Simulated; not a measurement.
# C2H5F3SeSi at 4 levels of theory: results, times and hardware

C2H5F3SeSi (SMILES F[SiH2][Se]CC(F)F) has 12 atoms, and is taken here as neutral and with spin multiplicity 1. A run at the CCSD(T)/def2-SVP level (145 basis functions) finished in 59 s, on 2 threads of an Intel Xeon at 2.7 GHz.

Neighbour distances include: Si–Se 2.28 Å, C–Se 1.97 Å, Si–F 1.63 Å, C–F 1.36 to 1.37 Å. Single points, run with an electronic-structure code. Hardware for each run: 2 threads of an Intel Xeon at 2.7 GHz.
- PBE0 (def2-SVPD, 214 functions; also forces): 11 s; energy −3068.45107 hartree, HOMO–LUMO gap 6.38 eV, dipole 1.88 D
- MP2 (def2-TZVPP, 315 functions; 19 frozen orbitals): 15 s; energy −3067.47992 hartree, correlation energy −1.47508 hartree
- CCSD(T) (def2-SVP, 145 functions; 19 frozen orbitals): 59 s; energy −3066.35942 hartree, correlation energy −1.22763 hartree

No ratio to PBE0/def2-SVPD is drawn for MP2/def2-TZVPP or CCSD(T)/def2-SVP, since the runs differ in settings.

Another geometry was used too. Neighbour distances include: Si–Se 2.27 Å, C–Se 1.97 Å, Si–F 1.61 Å, C–F 1.35 to 1.36 Å. Single point, computed with an electronic-structure code. Settings: def2-SVP (145 functions); no search from other starts. r²SCAN-D4 took 4.5 s on 2 threads of an Intel Xeon at 2.7 GHz. Result: energy −3068.99404 hartree.

The CCSD(T)/def2-SVP run was launched with `dft run input.yaml --threads 2 --pin off --max-ram 5220MiB --events-out events.jsonl --progress --plain --runs-dir runs`.

Times are wall-clock times, each measured once on a shared host, where other jobs can slow it. The program was a development build of December 2026, and later builds may differ in speed. Unless noted, its times include a search for a lower state from other starts. The results hold for the settings shown, and need not be converged.
